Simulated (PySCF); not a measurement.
# P4S4 at 2 levels of theory: results, times and hardware

P4S4 has 8 atoms, and is taken here as neutral and with spin multiplicity 1. An NMR calculation at the PBE0/pcSseg-1 level (192 basis functions) needed 42 s in PySCF, on 1 thread of an Arm Neoverse V2. Every run below took under a minute.

Neighbour distances: P–S 2.12 to 2.13 Å, P–P 2.37 to 2.38 Å. NMR calculations, computed with PySCF 2.14.0 (with in-house routines). Settings: pcSseg-1 (192 functions); density fitting. Each run used 1 thread of an Arm Neoverse V2.

| Method | HOMO–LUMO gap (eV) | Wall time | Notes |
| --- | --- | --- | --- |
| PBE0 | 4.87 | 42 s | also field gradients, a triplet excitation and fields on a grid |
| ωB97X-D | 8.30 | 40 s |  |

No ratio is drawn from the two times, since the runs differ in settings.

Each time is the wall time of a single run on a host shared with other jobs, which makes it rough. Results belong to these settings; their convergence is not shown here.
